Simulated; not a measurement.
# Timings for Sr2Hg: PBE and r²SCAN

The system is a crystal of composition Sr2Hg. A run at the r²SCAN level (3 atoms, 10×10×10 k mesh) finished in 54 s, on 1 thread of an Arm Neoverse V2.

Cell: 3 atoms, space group Fm-3m, edges of 5.634 Å, angles of 60°, 42.14 Å³ per atom. Single points with forces, stress, bands on a path, DOS, Bader charges and populations, computed with an electronic-structure code. Settings: a 10×10×10 k mesh; no spin polarisation. Each run used 1 thread of an Arm Neoverse V2.
- PBE (plane waves to 420 eV with PAW; also fields on a grid): 30 s; no gap, pressure 0.0 GPa
- r²SCAN (plane waves to 500 eV with PAW): 54 s; no gap, pressure −0.6 GPa

No ratio is drawn from the two times, since the runs differ in settings.

The r²SCAN run was launched with `dft run input.yaml --threads 1 --pin off --max-ram 2048MiB --backend cpu --events-out ev --progress --plain --runs-dir out`.

Each time is the wall time of a single run on a host shared with other jobs, which makes it rough. The times of the program are those of a development build of December 2026. Results belong to these settings; their convergence is not shown here.
